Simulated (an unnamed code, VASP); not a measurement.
# Timings for TaCo: PBE, HSE06 and more

The system is a crystal of composition TaCo. A relaxation of cell and atoms at the HSE06 level (2 atoms, 5×5×5 k mesh) finished in 1.9 min in the unnamed code, on 2 threads of an Arm Neoverse V1.

Starting cell: 2 atoms, space group Pm-3m, edges of 3.068 Å, angles of 90°, 14.44 Å³ per atom. Relaxations of cell and atoms, computed with the unnamed code. Settings: spin-polarised.

| Method | Basis | k mesh | Relaxed volume (Å³/atom) | Gap (eV) | Net moment (μB) | Wall time | Hardware | Notes |
| --- | --- | --- | --- | --- | --- | --- | --- | --- |
| PBE-D4 | PAW, 420 eV | 9×9×9 | 14.36 | none | 1.75 | 22 s | 2 threads, Intel Xeon at 2.5 GHz (Skylake/Cascade Lake) |  |
| PBEsol | PAW, 420 eV | 9×9×9 | 14.02 | none | 1.57 | 32 s | 2 threads, Intel Xeon at 2.5 GHz (Skylake/Cascade Lake) |  |
| r²SCAN | PAW, 500 eV | 18×18×18 | 14.48 | none | 1.85 | 3.4 min | 1 thread, Arm Neoverse V1 | also populations |
| HSE06 | PAW, 420 eV | 5×5×5 | 14.73 | 0.43 | 2.00 | 1.9 min | 2 threads, Arm Neoverse V1 |  |
| PBE0 | PAW, 420 eV | 5×5×5 | 14.74 | 1.02 | 2.00 | 56 s | 1 × NVIDIA H100 + 2 threads, AMD EPYC 7R13 (Zen 3) | also fields on a grid |

No ratio to PBE-D4 is drawn for r²SCAN, HSE06 or PBE0, since the runs differ in hardware and settings.

The cell is the same as at the start above. Single points with populations, computed with VASP 6.6.1. Settings: plane waves to 520 eV with PAW (Co, Ta_pv); spin-polarised.

| Method | k mesh | Gap (eV) | Pressure (GPa) | Net moment (μB) | Notes |
| --- | --- | --- | --- | --- | --- |
| AM05 | 9×9×9 | none | −8.6 | 1.29 | also bands on a path |
| revTPSS | 9×9×9 | none | −4.1 | 1.81 | also bands on a path |
| HSE06 | 6×6×6 | none | 2.0 | 1.92 |  |

The HSE06 (unnamed code) run was launched with `dft run input.yaml --threads 2 --pin off --max-ram 5632MiB --backend cpu --events-out ev --progress --plain --runs-dir out`.

Times are wall-clock times, each measured once on a shared host, where other jobs can slow it. Other jobs may have used the GPU too. The unnamed code was a development build of December 2026, and later builds may differ in speed. With spin, its times can include a search for a lower state. Gaps are read on the k mesh, which can miss the band edges. Some runs may not have reached the lowest state. Results belong to these settings; their convergence is not shown here.
